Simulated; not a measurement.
Timings for Si2OF: PBE, CCSD(T) and more

Si2OF has 4 atoms, and is taken here with a charge of −1 and with spin multiplicity 1. A run at the CCSD(T)/def2-TZVPPD level (176 basis functions) needed 53 s, on 2 threads of an Arm Neoverse V1. Every run below took under a minute.

Neighbour distances: Si–Si 2.26 Å, Si–F 1.67 Å, Si–O 1.54 Å. Single points, computed with an electronic-structure code. Settings: def2-TZVPPD (176 functions). Each one ran with 2 threads of an Arm Neoverse V1.

Method     Energy (hartree)  Correlation energy (hartree)  HOMO–LUMO gap (eV)  Wall time  Notes
PBE-D4     −753.76871        –                             –                   2.6 s
r²SCAN-D4  −754.08832        –                             –                   6.0 s
B3LYP-D4   −754.26261        –                             –                   3.8 s
PBE0-D4    −753.79819        –                             2.17                3.1 s
ωB97M-V    −754.13861        –                             –                   15 s
CCSD(T)    −753.05076        −0.76827                      –                   53 s       12 frozen orbitals

At the same numerical settings on the same kind of machine, r²SCAN-D4 took about 2.3 times as long as PBE-D4, ωB97M-V about 5.6 times and CCSD(T) about 20 times.

The CCSD(T) run was launched with:
    dft run in.yaml --threads 2 --pin off --events-out ev --progress --plain --max-ram 4352MiB

Times are wall-clock times, each measured once on a shared host, where other jobs can slow it. The times of the program are those of a development build of December 2026. Unless noted, its times include a search for a lower state from other starts. The results hold for the settings shown, and need not be converged.
